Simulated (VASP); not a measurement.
# Timings for Sb: PBE and r²SCAN

The system is a crystal of composition Sb. A relaxation of cell and atoms at the r²SCAN level (4 atoms, 6×6×2 k mesh) needed 32 min in VASP, with 1 MPI rank on an Intel Xeon Platinum 8259CL (Cascade Lake).

Starting cell: 4 atoms, space group Cmce, edges of 3.929, 3.929 and 8.837 Å, angles of 90°, 90° and 66.9°, 31.37 Å³ per atom. Relaxations of cell and atoms, computed with VASP 6.6.1. Settings: a 6×6×2 k mesh; no spin polarisation. Hardware for each run: 1 MPI rank on an Intel Xeon Platinum 8259CL (Cascade Lake).
- PBE (plane waves to 500 eV with PAW (Sb_d_GW)): 28 min; relaxed volume 28.86 Å³/atom, no gap
- r²SCAN (plane waves to 600 eV with PAW (Sb)): 32 min; relaxed volume 30.68 Å³/atom, no gap

No cost ratio is given, since the runs differ in settings. The time of r²SCAN includes a first step with PBE, which took 24 s.

Each step of the r²SCAN run was launched with `mpirun -np 1 vasp_std > vasp.out`.

Each time is the wall time of a single run on a host shared with other jobs, which makes it rough. Results belong to these settings; their convergence is not shown here.
